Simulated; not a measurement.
# CH7ClSi3 at 4 levels of theory: results, times and hardware

CH7ClSi3 (SMILES Cl[SiH]1C[SiH2][SiH2]1) has 12 atoms, and is taken here as neutral and with spin multiplicity 1. A run at the CCSD(T)/def2-SVP level (121 basis functions) needed 20 s, on 2 threads of an Intel Xeon at 2.5 GHz (Skylake/Cascade Lake).

Neighbour distances include: Si–Cl 2.10 Å, Si–Si 2.36 to 2.37 Å, Si–C 1.90 to 1.92 Å, Si–H 1.49 Å. Single points, run with an electronic-structure code. Hardware for each run: 2 threads of an Intel Xeon at 2.5 GHz (Skylake/Cascade Lake).

| Method | Basis | Energy (hartree) | Correlation energy (hartree) | HOMO–LUMO gap (eV) | Dipole (D) | Wall time | Notes |
| --- | --- | --- | --- | --- | --- | --- | --- |
| PBE0 | def2-SVPD (175 functions) | −1370.04252 | – | 6.48 | 1.92 | 15 s | also forces |
| MP2 | def2-TZVPP (297 functions) | −1369.06971 | −0.72516 | – | – | 26 s | 21 frozen orbitals |
| CCSD(T) | def2-SVP (121 functions) | −1368.48900 | −0.65489 | – | – | 20 s | 21 frozen orbitals |

No ratio to PBE0/def2-SVPD is drawn for MP2/def2-TZVPP or CCSD(T)/def2-SVP, since the runs differ in settings.

Another geometry was used too. Neighbour distances include: Si–Cl 2.04 Å, Si–Si 2.34 to 2.35 Å, Si–C 1.93 Å, Si–H 1.47 Å. Single point, computed with an electronic-structure code. Settings: def2-SVP (121 functions); no search from other starts. r²SCAN-D4 took 4.2 s on 2 threads of an Intel Xeon at 2.5 GHz (Skylake/Cascade Lake). Result: energy −1370.45491 hartree.

The CCSD(T)/def2-SVP run was launched with `dft run input.yaml --threads 2 --pin off --max-ram 4350MiB --events-out events.jsonl --progress --plain --runs-dir runs`.

Times are wall-clock times, each measured once on a host shared with other jobs, which makes it rough. The times of the program are those of a development build of December 2026. Unless noted, its times include a search for a lower state from other starts. Results belong to these settings; their convergence is not shown here.
